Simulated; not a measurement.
How long does CCSD(T) take for B2H3O?

B2H3O has 6 atoms, and is taken here as neutral and with spin multiplicity 2. A run at the CCSD(T)/def2-TZVPP level (135 basis functions) finished in 23 s, on 2 threads of an Intel Xeon. Every run below took under a minute.

Neighbour distances: B–O 1.30 to 1.34 Å, B–H 1.20 Å, H–H 0.75 Å. No bond of normal length joins B2HO and H2, which come within 3.14 Å. Single points, run with an electronic-structure code. Settings: def2-TZVPP (135 functions); unrestricted. Hardware for each run: 2 threads of an Intel Xeon.

Method     Energy (hartree)  Correlation energy (hartree)  Wall time  Notes
PBE-D4     −126.48218        –                             2.4 s
r²SCAN-D4  −126.57953        –                             4.0 s
B3LYP-D4   −126.67653        –                             2.2 s
PBE0-D4    −126.49472        –                             2.5 s
ωB97M-V    −126.60265        –                             4.6 s
CCSD(T)    −126.38902        −0.44526                      23 s       3 frozen orbitals

No ratio to PBE-D4 is drawn for the higher levels, because of different settings or searches for a lower state.

The CCSD(T) run was launched with:
    dft run in.yaml --threads 2 --pin off --events-out ev --progress --plain --max-ram 4352MiB

Times are wall-clock times, each measured once on a shared host, where other jobs can slow it. The program was a development build of December 2026, and later builds may differ in speed. Unless noted, its times include a search for a lower state from other starts. Results belong to these settings; their convergence is not shown here.
